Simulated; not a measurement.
# How long does CCSD(T) take for MgBSiH5?

MgBSiH5 has 8 atoms, and is taken here as neutral and with spin multiplicity 1. A run at the CCSD(T)/def2-TZVPP level (175 basis functions) needed 40 s, on 2 threads of an Arm Neoverse V1. Every run below took under a minute.

Neighbour distances include: Mg–Si 2.58 Å, B–Si 1.91 Å, Si–H 1.50 to 1.65 Å, Mg–H 1.70 Å. Single points, run with an electronic-structure code. Settings: def2-TZVPP (175 functions). Each one ran with 2 threads of an Arm Neoverse V1.
- PBE-D4: 2.0 s; energy −517.05499 hartree
- r²SCAN-D4: 3.9 s; energy −517.30154 hartree
- B3LYP-D4: 2.6 s; energy −517.43894 hartree
- PBE0-D4: 2.3 s; energy −517.11133 hartree, HOMO–LUMO gap 4.86 eV
- ωB97M-V: 9.0 s; energy −517.30981 hartree
- CCSD(T) (7 frozen orbitals): 40 s; energy −516.59220 hartree, correlation energy −0.51430 hartree

On like hardware and at like settings, r²SCAN-D4 took about 1.9 times as long as PBE-D4, ωB97M-V about 4.4 times and CCSD(T) about 20 times.

The CCSD(T) run was launched with `dft run in.yaml --threads 2 --pin off --events-out ev --progress --plain --max-ram 4352MiB`.

Each time is the wall time of a single run on a shared host, where other jobs can slow it. The program was a development build of December 2026, and later builds may differ in speed. Unless noted, its times include a search for a lower state from other starts. The results hold for the settings shown, and need not be converged.
